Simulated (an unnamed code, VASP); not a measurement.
# AgCuI2: results and run times by method

The system is a crystal of composition AgCuI2. A relaxation of cell and atoms at the r²SCAN+rVV10 level (4 atoms, 6×6×6 k mesh) took 1.8 min in the unnamed code, on 2 threads of an Arm Neoverse V1.

Starting cell: 4 atoms, space group R-3m, edges of 8.499 Å, angles of 27.9°, 29.64 Å³ per atom. Relaxation of cell and atoms, run with the unnamed code. Settings: plane waves to 500 eV with PAW; a 6×6×6 k mesh; no spin polarisation. r²SCAN+rVV10 took 1.8 min on 2 threads of an Arm Neoverse V1. Result: relaxed volume 30.29 Å³/atom, gap 0.63 eV.

Another cell: 8 atoms, space group C2, edges of 13.915, 6.960 and 7.755 Å, angles of 37.1°, 32.8° and 34.3°, 27.00 Å³ per atom. Single point with forces and stress, run with VASP 6.6.1. Settings: plane waves to 600 eV with PAW (Ag, Cu, I); a 4×6×6 k mesh; no spin polarisation; PBEsol. Result: gap 0.73 eV, pressure 0.0 GPa, largest force 0.017 eV/Å.

The r²SCAN+rVV10 run was launched with `dft run input.yaml --threads 2 --pin off --max-ram 2211MiB --backend cpu --events-out ev --progress --plain --runs-dir out`.

Each time is the wall time of a single run on a host shared with other jobs, which makes it rough. The times of the unnamed code are those of a development build of December 2026. Gaps are read on the k mesh, which can miss the band edges. The results hold for the settings shown, and need not be converged.
